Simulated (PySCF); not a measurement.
# How long does B3LYP take for C5H8BrNSi?

C5H8BrNSi (SMILES BrC[SiH2]n1cccc1) has 16 atoms, and is taken here as neutral and with spin multiplicity 1. A TDDFT calculation at the B3LYP/def2-SVPD level (249 basis functions) took 2.0 min in PySCF, on 1 thread of an Arm Neoverse N1.

Neighbour distances include: C–Br 1.95 Å, Si–N 1.74 Å, Si–C 1.90 Å, C–N 1.37 Å. TDDFT calculation with polarisability, run with PySCF 2.14.0 (with in-house routines). Settings: def2-SVPD (249 functions); density fitting. B3LYP (8 singlets and 3 triplets) took 2.0 min on 1 thread of an Arm Neoverse N1. Result: lowest singlet excitation 4.65 eV, HOMO–LUMO gap 5.31 eV.

The geometry is the same as above. NMR calculation with field gradients, computed with PySCF 2.14.0 (with in-house routines). Settings: pcSseg-1 (207 functions); density fitting. PBE0 took 74 s on 1 thread of an Arm Neoverse N1. Result: mean C shielding 85.9 ppm, mean H shielding 26.35 ppm, HOMO–LUMO gap 5.91 eV.

Each time is the wall time of a single run on a shared host, where other jobs can slow it. Results belong to these settings; their convergence is not shown here.
